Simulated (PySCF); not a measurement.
# Timings for C13H7N: KT2 and PBE0

C13H7N (SMILES N#CC1=Cc2cccc3cccc1c23) has 21 atoms, and is taken here as neutral and with spin multiplicity 1. An NMR calculation at the PBE0/pcSseg-1 level (273 basis functions) took 79 s in PySCF, on 1 thread of an Arm Neoverse V1. Every run below took under five minutes.

Neighbour distances: C–N 1.16 Å, C–C 1.38 to 1.47 Å, C–H 1.09 Å. NMR calculations, computed with PySCF 2.14.0 (with in-house routines). Settings: pcSseg-1 (273 functions); density fitting. Each run used 1 thread of an Arm Neoverse V1.

| Method | Mean C shielding (ppm) | Mean H shielding (ppm) | HOMO–LUMO gap (eV) | Wall time | Notes |
| --- | --- | --- | --- | --- | --- |
| KT2 | 60.3 | 23.61 | 2.43 | 1.7 min |  |
| PBE0 | 50.8 | 23.33 | 4.03 | 79 s | also field gradients and a triplet excitation |

No ratio is drawn from the two times, since the runs differ in settings.

Each time is the wall time of a single run on a host shared with other jobs, which makes it rough. The results hold for the settings shown, and need not be converged.
